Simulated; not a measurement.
What PBE and r²SCAN cost for Ti2Nb2Te3

The system is a crystal of composition Ti2Nb2Te3. A run at the r²SCAN level (7 atoms, 12×12×12 k mesh) needed 5.2 min, on 1 thread of an Intel Xeon at 2.5 GHz (Skylake/Cascade Lake).

Starting cell: 7 atoms, space group I4/mmm, edges of 12.701 Å, angles of 163.9°, 163.9° and 22.8°, 22.41 Å³ per atom. Relaxation of cell and atoms, run with an electronic-structure code. Settings: plane waves to 420 eV with PAW; a 6×6×6 k mesh; no spin polarisation. PBE took 4.4 min on 1 thread of an Intel Xeon at 2.5 GHz (Skylake/Cascade Lake). Result: relaxed volume 20.10 Å³/atom, no gap.

Another cell: 7 atoms, space group I4/mmm, edges of 11.602 Å, angles of 162.5°, 162.5° and 24.8°, 20.10 Å³ per atom. Single point with forces and stress, computed with an electronic-structure code. Settings: plane waves to 500 eV with PAW; a 12×12×12 k mesh; no spin polarisation. r²SCAN took 5.2 min on 1 thread of an Intel Xeon at 2.5 GHz (Skylake/Cascade Lake). Result: no gap, pressure −0.6 GPa, largest force 0.101 eV/Å.

The r²SCAN run was launched with:
    dft run input.yaml --threads 1 --pin off --max-ram 2560MiB --backend cpu --events-out ev --progress --plain --runs-dir out

Times are wall-clock times, each measured once on a host shared with other jobs, which makes it rough. The times of the program are those of a development build of December 2026. Results belong to these settings; their convergence is not shown here.
